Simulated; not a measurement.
C2H10BOPSi at 2 levels of theory: results, times and hardware

C2H10BOPSi (SMILES CB(C)P[SiH2]O) has 16 atoms, and is taken here as neutral and with spin multiplicity 3, which need not be its ground state. A run at the PBE0/def2-SVPD level (211 basis functions) needed 13 s, on 4 threads of an Arm Neoverse V1.

Neighbour distances include: Si–P 2.26 Å, Si–O 1.67 Å, B–P 1.91 Å, B–C 1.57 Å. Single point, computed with an electronic-structure code. Settings: def2-SVPD (211 functions); unrestricted. PBE0 took 13 s on 4 threads of an Arm Neoverse V1. Result: energy −812.27614 hartree.

Another geometry was used too. Neighbour distances include: Si–P 2.23 Å, Si–O 1.62 Å, B–P 1.87 Å, B–C 1.58 Å. Single point, run with an electronic-structure code. Settings: def2-SVP (142 functions); unrestricted; no search from other starts. r²SCAN-D4 took 3.9 s on 4 threads of an Arm Neoverse V1. Result: energy −812.55992 hartree.

The PBE0/def2-SVPD run was launched with:
    dft run input.yaml --threads 4 --pin off --max-ram 7830MiB --events-out events.jsonl --progress --plain --runs-dir runs

Each time is the wall time of a single run on a shared host, where other jobs can slow it. The times of the program are those of a development build of December 2026. Unless noted, its times include a search for a lower state from other starts. Results belong to these settings; their convergence is not shown here.
